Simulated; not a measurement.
# The cost of calculations on BSiH4O4Cl3

BSiH4O4Cl3 has 13 atoms, and is taken here as neutral and with spin multiplicity 1. A run at the CCSD(T)/def2-TZVPP level needed 19 s, on one NVIDIA H100 GPU and 2 threads of an AMD EPYC 7R13 (Zen 3).

Neighbour distances include: B–Cl 1.77 to 2.16 Å, Si–O 1.63 to 1.70 Å, B–O 1.45 Å, Cl–H 1.48 Å. The geometry comes from a search for a transition state. Single points, run with an electronic-structure code. Settings: def2-TZVPP. Each run used one NVIDIA H100 GPU and 2 threads of an AMD EPYC 7R13 (Zen 3).

| Method | Energy (hartree) | Dipole (D) | Wall time | Notes |
| --- | --- | --- | --- | --- |
| LDA | −1990.76700 | 2.70 | 13 s | also forces |
| PBE-D4 | −1997.72602 | 2.72 | 8.0 s | also forces |
| B97M-V | −1998.26554 | 2.80 | 15 s | also forces |
| r²SCAN-D4 | −1998.51414 | 2.82 | 11 s | also forces |
| B3LYP-D4 | −1998.86402 | 2.74 | 12 s | also forces |
| PBE0-D4 | −1997.86327 | 2.78 | 8.9 s | also forces |
| ωB97M-V | −1998.60836 | 2.77 | 11 s | also forces |
| PBE-QIDH | −1997.48047 | – | 17 s |  |
| MP2 | −1996.17824 | – | 7.7 s |  |
| CCSD(T) | −1996.30069 | – | 19 s |  |

No ratio to PBE-D4 is drawn for the higher levels, because of different settings or a GPU on a shared host.

Each time is the wall time of a single run on a shared host, where other jobs can slow it. Other jobs may have used the GPU too. The program was a development build of December 2026, and later builds may differ in speed. Unless noted, its times include a search for a lower state from other starts. Results belong to these settings; their convergence is not shown here.
